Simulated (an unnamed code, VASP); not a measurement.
The cost of calculations on Cu15Br5Cl10

The system is an interface cell of composition Cu15Br5Cl10. A run at the HSE06 level (30 atoms, 4×4×1 k mesh) took 35 s in the unnamed code, on one NVIDIA GB300 GPU and 8 threads of an Arm Neoverse V2.

Cell: 30 atoms, edges of 3.740, 3.740 and 47.664 Å, angles of 90°, 90° and 120°. Single point with forces, populations and analysis of states, run with the unnamed code. Settings: plane waves to 420 eV with PAW; a 4×4×1 k mesh; no spin polarisation. HSE06 took 35 s on one NVIDIA GB300 GPU and 8 threads of an Arm Neoverse V2. Result: gap 1.76 eV, largest force 0.069 eV/Å.

The cell is the same as above. Single point with forces, stress and fields on a grid, run with VASP 6.6.1. Settings: plane waves to 520 eV with PAW (Br, Cl, Cu); a 6×6×1 k mesh; no spin polarisation; PBEsol. Result: gap 0.25 eV, largest force 0.012 eV/Å.

The HSE06 run was launched with:
    dft run in.yaml --threads 8 --pin off --max-ram 118750MiB --runs-dir r --events-out ev --progress --plain --backend cuda --devices 0,

Each time is the wall time of a single run on a host shared with other jobs, which makes it rough. Other jobs may have used the GPU too. The times of the unnamed code are those of a development build of December 2026. Gaps lie between the cell's highest filled and lowest empty level on the k mesh. Results belong to these settings; their convergence is not shown here.
